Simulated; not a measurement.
# Timings for C3H3GaO: r²SCAN, CCSD(T) and more

C3H3GaO has 8 atoms, and is taken here as neutral and with spin multiplicity 1. A run at the CCSD(T)/def2-SVP level (103 basis functions) finished in 9.6 s, on 2 threads of an Arm Neoverse V1. Every run below took under ten seconds.

Neighbour distances: Ga–O 1.84 Å, C–O 1.35 Å, C–C 1.31 to 1.32 Å, C–H 1.10 Å. Single points, computed with an electronic-structure code. Each one ran with 2 threads of an Arm Neoverse V1.

| Method | Basis | Energy (hartree) | Correlation energy (hartree) | HOMO–LUMO gap (eV) | Dipole (D) | Wall time | Notes |
| --- | --- | --- | --- | --- | --- | --- | --- |
| PBE0 | def2-TZVPD (232 functions) | −2115.75865 | – | 4.87 | 1.38 | 9.3 s | also forces |
| MP2 | def2-TZVPP (214 functions) | −2114.39538 | −0.89774 | – | – | 6.3 s | 13 frozen orbitals |
| CCSD(T) | def2-SVP (103 functions) | −2113.83936 | −0.81128 | – | – | 9.6 s | 13 frozen orbitals |

No ratio to PBE0/def2-TZVPD is drawn for MP2/def2-TZVPP or CCSD(T)/def2-SVP, since the runs differ in settings.

Another geometry was used too. Neighbour distances: Ga–O 1.76 Å, C–O 1.36 Å, C–C 1.30 Å, C–H 1.08 to 1.09 Å. Single point, computed with an electronic-structure code. Settings: def2-SVP (103 functions); no search from other starts. r²SCAN-D4 took 2.1 s on 2 threads of an Arm Neoverse V1. Result: energy −2115.65136 hartree.

The CCSD(T)/def2-SVP run was launched with `dft run input.yaml --threads 2 --pin off --max-ram 4350MiB --events-out events.jsonl --progress --plain --runs-dir runs`.

Times are wall-clock times, each measured once on a host shared with other jobs, which makes it rough. The program was a development build of December 2026, and later builds may differ in speed. Unless noted, its times include a search for a lower state from other starts. The results hold for the settings shown, and need not be converged.
